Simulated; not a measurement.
# Timings for CH5ClO3Si: LDA, CCSD(T) and more

CH5ClO3Si (SMILES OC(O)(Cl)O[SiH3]) has 11 atoms, and is taken here as neutral and with spin multiplicity 1. A run at the CCSD(T)/def2-TZVPP level (278 basis functions) took 3.1 min, on 4 threads of an Intel Xeon Platinum 8124M. Every run below took under five minutes.

Neighbour distances include: C–Cl 1.89 Å, Si–O 1.68 Å, C–O 1.34 to 1.36 Å, Si–H 1.48 Å. Single points, run with an electronic-structure code. Hardware for each run: 4 threads of an Intel Xeon Platinum 8124M.

| Method | Basis | Energy (hartree) | Correlation energy (hartree) | HOMO–LUMO gap (eV) | Dipole (D) | Wall time | Notes |
| --- | --- | --- | --- | --- | --- | --- | --- |
| LDA | def2-TZVPP (278 functions) | −1012.04942 | – | 6.01 | – | 5.5 s |  |
| BLYP-D4 | def2-TZVPP (278 functions) | −1016.61992 | – | 6.03 | – | 3.1 s |  |
| B97M-V | def2-TZVPP (278 functions) | −1016.39939 | – | 6.88 | – | 8.0 s |  |
| r²SCAN-D4 | def2-TZVPP (278 functions) | −1016.47901 | – | 6.75 | 0.71 | 6.0 s | also forces |
| HSE06-D4 | def2-TZVPP (278 functions) | −1016.08421 | – | 7.85 | – | 4.2 s |  |
| PBE0-D4 | def2-TZVPP (278 functions) | −1016.11106 | – | 8.63 | – | 4.9 s |  |
| ωB97X-V | def2-TZVPP (278 functions) | −1016.46271 | – | 13.17 | – | 8.5 s |  |
| PBE-QIDH | def2-TZVPP (278 functions) | −1015.90041 | – | – | – | 6.5 s | 14 frozen orbitals |
| MP2 | def2-QZVPP (518 functions) | −1015.30832 | −1.28844 | – | – | 36 s | 14 frozen orbitals |
| RPA@PBE | def2-TZVPP (278 functions) | −1015.79228 | −1.88805 | – | – | 5.5 s | 14 frozen orbitals |
| CCSD(T) | def2-TZVPP (278 functions) | −1015.26278 | −1.27703 | – | – | 3.1 min | 14 frozen orbitals |

At the same numerical settings on the same kind of machine, PBE-QIDH/def2-TZVPP took about 2.1 times as long as BLYP-D4/def2-TZVPP, RPA@PBE/def2-TZVPP about 1.8 times and CCSD(T)/def2-TZVPP about 62 times. No ratio to BLYP-D4/def2-TZVPP is drawn for r²SCAN-D4/def2-TZVPP or MP2/def2-QZVPP, since the runs differ in settings.

The CCSD(T)/def2-TZVPP run was launched with `dft run in.yaml --threads 4 --pin off --events-out ev --progress --plain --max-ram 10444MiB`.

Each time is the wall time of a single run on a host shared with other jobs, which makes it rough. The program was a development build of December 2026, and later builds may differ in speed. Unless noted, its times include a search for a lower state from other starts. Results belong to these settings; their convergence is not shown here.
